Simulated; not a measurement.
# Timings for B3H4: PBE0 and CCSD(T)

B3H4 has 7 atoms, and is taken here with a charge of +1 and with spin multiplicity 1. A run at the CCSD(T)/def2-TZVPP level (149 basis functions) took 7.8 s, on 2 threads of an Arm Neoverse V1. Every run below took under ten seconds.

Neighbour distances: B–B 1.50 to 1.73 Å, B–H 1.17 to 1.23 Å. Single points, computed with an electronic-structure code. Hardware for each run: 2 threads of an Arm Neoverse V1.
- PBE0 (def2-TZVPD, 147 functions; also forces): 1.9 s; energy −76.44684 hartree, HOMO–LUMO gap 5.03 eV
- CCSD(T) (def2-TZVPP, 149 functions; 3 frozen orbitals): 7.8 s; energy −76.34188 hartree, correlation energy −0.34722 hartree

No cost ratio is given, since the runs differ in settings.

The CCSD(T)/def2-TZVPP run was launched with `dft run input.yaml --threads 2 --pin off --max-ram 4350MiB --events-out events.jsonl --progress --plain --runs-dir runs`.

Each time is the wall time of a single run on a host shared with other jobs, which makes it rough. The program was a development build of December 2026, and later builds may differ in speed. Unless noted, its times include a search for a lower state from other starts. The results hold for the settings shown, and need not be converged.
